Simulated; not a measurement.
# C4: results and run times by method

C4 has 4 atoms, and is taken here as neutral and with spin multiplicity 1. A run at the CCSD(T)/aug-pcseg-1 level (92 basis functions) needed 13 s, on 1 thread of an Intel Xeon at 2.5 GHz (Skylake/Cascade Lake). Every run below took under a minute.

Neighbour distances: C–C 1.21 to 1.37 Å. Single points, computed with an electronic-structure code. Settings: aug-pcseg-1 (92 functions). Each run used 1 thread of an Intel Xeon at 2.5 GHz (Skylake/Cascade Lake).

| Method | Energy (hartree) | Correlation energy (hartree) | Wall time | Notes |
| --- | --- | --- | --- | --- |
| PBE-D3(BJ)-ATM | −151.82002 | – | 6.9 s |  |
| SVWN5 | −150.59171 | – | 4.8 s |  |
| B97M-V | −152.00895 | – | 15 s |  |
| HF | −151.05452 | – | 5.1 s |  |
| B3LYP | −152.00661 | – | 6.3 s |  |
| r²SCAN50 | −151.83539 | – | 13 s |  |
| ωB97M-V | −151.94504 | – | 29 s |  |
| B2PLYP | −151.84337 | – | 14 s | 4 frozen orbitals |
| MP2 | −151.50540 | −0.45087 | 9.6 s | 4 frozen orbitals |
| CCSD(T) | −151.57875 | −0.52422 | 13 s | 4 frozen orbitals |

No ratio to PBE-D3(BJ)-ATM is drawn for the higher levels, because of different settings or searches for a lower state. MP2 gives 86 % of the correlation energy of CCSD(T). The T1 diagnostic reaches 0.063, so coupled cluster is less dependable here than usual.

The CCSD(T) run was launched with `dft run in.yaml --threads 1 --pin off --max-ram 2610MiB --events-out events.jsonl --progress --plain --runs-dir runs`.

Times are wall-clock times, each measured once on a host shared with other jobs, which makes it rough. The times of the program are those of a development build of December 2026. Unless noted, its times include a search for a lower state from other starts. The results hold for the settings shown, and need not be converged.
